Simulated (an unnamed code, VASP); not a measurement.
# Timings for Mg4Te3Se: PBEsol and r²SCAN

The system is a crystal of composition Mg4Te3Se. A relaxation of cell and atoms at the r²SCAN+rVV10 level (8 atoms, 6×6×2 k mesh) took 1.9 h in VASP, with 1 MPI rank on an Intel Xeon.

Starting cell: 8 atoms, space group P4/mmm, edges of 3.542, 3.542 and 14.903 Å, angles of 90°, 23.37 Å³ per atom. Relaxation of cell and atoms, computed with VASP 6.6.1. Settings: plane waves to 660 eV with PAW (Mg, Se, Te); a 6×6×2 k mesh; no spin polarisation. r²SCAN+rVV10 took 1.9 h with 1 MPI rank on an Intel Xeon. Result: relaxed volume 23.77 Å³/atom, no gap.

The time of r²SCAN+rVV10 includes a first relaxation with PBE, which took 6.8 min.

Starting cell: 8 atoms, space group P1, edges of 3.559, 3.545 and 15.035 Å, angles of 90.5°, 90.9° and 89.4°, 23.70 Å³ per atom. Relaxation of cell and atoms, computed with the unnamed code. Settings: plane waves to 420 eV with PAW; a 6×6×2 k mesh; no spin polarisation; PBEsol. Result: relaxed volume 24.41 Å³/atom, gap 0.97 eV.

Each step of the r²SCAN+rVV10 run was launched with `mpirun -np 1 vasp_std > vasp.out`.

Each time is the wall time of a single run on a host shared with other jobs, which makes it rough. Gaps are read on the k mesh, which can miss the band edges. The results hold for the settings shown, and need not be converged.
